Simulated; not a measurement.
# C2H7BGe: results and run times by method

C2H7BGe has 11 atoms, and is taken here as neutral and with spin multiplicity 1. A run at the r²SCAN-D4/def2-SVP level (109 basis functions) took 5.1 s, on 2 threads of an AMD EPYC (Zen 3). Every run below took under ten seconds.

Neighbour distances include: Ge–C 2.01 to 2.11 Å, B–Ge 2.47 Å, C–C 1.49 Å, B–C 1.50 Å. No bond of normal length joins C2H5BGe, H and H, which come within 0.80 Å. Single points, computed with an electronic-structure code. Each one ran with 2 threads of an AMD EPYC (Zen 3).

| Method | Basis | Energy (hartree) | Wall time | Notes |
| --- | --- | --- | --- | --- |
| r²SCAN-D4 | def2-SVP (109 functions) | −2181.76906 | 5.1 s | no search from other starts |
| HF | STO-3G (40 functions) | −2154.87758 | 1.1 s |  |

No cost ratio is given, since the runs differ in settings.

The r²SCAN-D4/def2-SVP run was launched with `dft run input.yaml --threads 2 --pin off --max-ram 4350MiB --events-out events.jsonl --progress --plain --runs-dir runs`.

Times are wall-clock times, each measured once on a host shared with other jobs, which makes it rough. The program was a development build of December 2026, and later builds may differ in speed. Unless noted, its times include a search for a lower state from other starts. Results belong to these settings; their convergence is not shown here.
